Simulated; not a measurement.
# Timings for C6H7FO: r²SCAN, CCSD(T) and more

C6H7FO (SMILES CC(=O)CC1(F)C=C1) has 15 atoms, and is taken here as neutral and with spin multiplicity 1. A run at the CCSD(T)/def2-SVP level (147 basis functions) took 2.0 min, on 2 threads of an Intel Xeon at 2.5 GHz (Skylake/Cascade Lake).

Neighbour distances: C–F 1.39 Å, C–O 1.21 Å, C–C 1.31 to 1.52 Å, C–H 1.09 to 1.10 Å. Single points, run with an electronic-structure code. Each run used 2 threads of an Intel Xeon at 2.5 GHz (Skylake/Cascade Lake).
- MP2 (def2-TZVPP, 346 functions; 8 frozen orbitals): 43 s; energy −407.09611 hartree, correlation energy −1.44200 hartree
- CCSD(T) (def2-SVP, 147 functions; 8 frozen orbitals): 2.0 min; energy −406.43863 hartree, correlation energy −1.25600 hartree

No cost ratio is given, since the runs differ in settings.

Another geometry was used too. Neighbour distances: C–F 1.40 Å, C–O 1.20 Å, C–C 1.31 to 1.52 Å, C–H 1.06 to 1.09 Å. Single point, computed with an electronic-structure code. Settings: def2-SVP (147 functions); no search from other starts. r²SCAN-D4 took 6.6 s on 2 threads of an Intel Xeon at 2.5 GHz (Skylake/Cascade Lake). Result: energy −407.30181 hartree, HOMO–LUMO gap 4.46 eV.

The CCSD(T)/def2-SVP run was launched with `dft run input.yaml --threads 2 --pin off --max-ram 5220MiB --events-out events.jsonl --progress --plain --runs-dir runs`.

Times are wall-clock times, each measured once on a host shared with other jobs, which makes it rough. The times of the program are those of a development build of December 2026. Unless noted, its times include a search for a lower state from other starts. Results belong to these settings; their convergence is not shown here.
